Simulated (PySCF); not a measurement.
# MgBrCl: results and run times by method

The system is MgBrCl in a periodic box. A run at the G₀W₀@PBE0 level (3 atoms, 1×1×1 k mesh) needed 50 s in PySCF, on 2 threads of an Intel Xeon at 2.7 GHz, building on an earlier run. Every run below took under a minute.

Cell: 3 atoms, edges of 11.000, 13.000 and 11.000 Å, angles of 90°. Single points, computed with PySCF 2.14.0. Settings: Gaussian basis pob-tzvp-rev2 (all-electron); a 1×1×1 k mesh; no spin polarisation; integrals read from an earlier run. Hardware for each run: 2 threads of an Intel Xeon at 2.7 GHz.
- RPA@PBE (15 frozen bands; time includes a second solve with a finite-size correction): 39 s; correlation energy −5.948 eV/atom
- G₀W₀@PBE0 (15 frozen bands): 50 s; gap 12.70 eV

No cost ratio is given, because of a start from an earlier run. The 12.70 eV of G₀W₀@PBE0 is a quasiparticle gap; its starting point has 8.23 eV.

The G₀W₀@PBE0 run was launched with `OMP_NUM_THREADS=2 python -u run.py > log`.

Each time is the wall time of a single run on a host shared with other jobs, which makes it rough. Gaps lie between the cell's highest filled and lowest empty level on the k mesh. The results hold for the settings shown, and need not be converged.
